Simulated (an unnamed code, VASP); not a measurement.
# What r²SCAN cost for LuAsF6

The system is a crystal of composition LuAsF6. A relaxation of cell and atoms at the r²SCAN+rVV10 level (8 atoms, 6×6×4 k mesh) took 1.7 min in the unnamed code, on 4 threads of an Intel Xeon 6975P-C (Granite Rapids).

Starting cell: 8 atoms, space group Cm, edges of 4.296, 4.296 and 8.226 Å, angles of 94.5°, 94.5° and 91.4°, 18.85 Å³ per atom. Relaxation of cell and atoms, run with the unnamed code. Settings: plane waves to 500 eV with PAW; a 6×6×4 k mesh; no spin polarisation. r²SCAN+rVV10 took 1.7 min on 4 threads of an Intel Xeon 6975P-C (Granite Rapids). Result: relaxed volume 17.94 Å³/atom, gap 6.11 eV.

The cell is the same as at the start above. Single point with forces and stress, run with VASP 6.6.1. Settings: plane waves to 600 eV with PAW (As, F, Lu); a 6×6×4 k mesh; no spin polarisation; PBEsol. Result: gap 4.72 eV, pressure 0.4 GPa, largest force 0.428 eV/Å.

The r²SCAN+rVV10 run was launched with `dft run input.yaml --threads 4 --pin off --max-ram 4608MiB --backend cpu --events-out ev --progress --plain --runs-dir out`.

Each time is the wall time of a single run on a host shared with other jobs, which makes it rough. The times of the unnamed code are those of a development build of December 2026. Gaps are read on the k mesh, which can miss the band edges. Results belong to these settings; their convergence is not shown here.
